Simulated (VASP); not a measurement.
# CrSi7O16: results and run times by method

The system is a supercell of composition CrSi7O16 with a charge of −1 per cell. A run at the r²SCAN level (24 atoms, 3×3×3 k mesh) finished in 6.8 min in VASP, on one NVIDIA H100 GPU and 4 MPI ranks on an AMD EPYC 7R13 (Zen 3).

Cell: 24 atoms, edges of 8.562, 8.562 and 7.046 Å, angles of 65.7°, 65.7° and 48.6°, 14.40 Å³ per atom. Single points with forces, stress and populations, computed with VASP 6.6.1. Settings: a 3×3×3 k mesh; spin-polarised.
- PBE (plane waves to 520 eV with PAW (Cr_pv, O, Si)): 27 min with 1 MPI rank on an Intel Xeon; largest force 0.071 eV/Å, net moment 3.00 μB
- r²SCAN (plane waves to 580 eV with PAW (Cr_pv, O, Si); also field gradients): 6.8 min on one NVIDIA H100 GPU and 4 MPI ranks on an AMD EPYC 7R13 (Zen 3); largest force 0.581 eV/Å, net moment 3.00 μB

No ratio is drawn from the two times, since the runs differ in hardware and settings. The time of r²SCAN includes a first step with PBE, which took 3.0 min.

Each step of the r²SCAN run was launched with `mpirun -np 4 vasp_std > vasp.out`.

Each time is the wall time of a single run on a host shared with other jobs, which makes it rough. Other jobs may have used the GPU too. Results belong to these settings; their convergence is not shown here.
